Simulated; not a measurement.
# MgZnGe2N4: results and run times by method

The system is a crystal of composition MgZnGe2N4. A run at the HSE06 level (16 atoms, 4×2×4 k mesh) finished in 5.2 min, on 4 threads of an AMD EPYC (Zen 3). Every run below took under ten minutes.

Cell: 16 atoms, space group Pc, edges of 5.471, 6.512 and 5.186 Å, angles of 89.9°, 90° and 90°, 11.55 Å³ per atom. Single points with bands on a path, run with an electronic-structure code. Settings: no spin polarisation. Each one ran with 4 threads of an AMD EPYC (Zen 3).
- PBEsol (plane waves to 420 eV with PAW; 4×2×4 mesh; also forces and stress): 20 s; gap 2.30 eV, pressure 0.0 GPa, largest force 0.023 eV/Å
- r²SCAN (plane waves to 500 eV with PAW; 6×4×6 mesh; also forces and stress): 98 s; gap 2.80 eV, pressure −0.4 GPa, largest force 0.177 eV/Å
- HSE06 (plane waves to 420 eV with PAW; 4×2×4 mesh): 5.2 min; gap 3.68 eV

No ratio to PBEsol is drawn for r²SCAN or HSE06, since the runs differ in settings. The gap is 1.38 eV wider with HSE06 than with PBEsol.

The HSE06 run was launched with `dft run input.yaml --threads 4 --pin off --max-ram 10240MiB --backend cpu --events-out ev --progress --plain --runs-dir out`.

Each time is the wall time of a single run on a host shared with other jobs, which makes it rough. The program was a development build of December 2026, and later builds may differ in speed. Gaps are read on the k mesh, which can miss the band edges. Results belong to these settings; their convergence is not shown here.
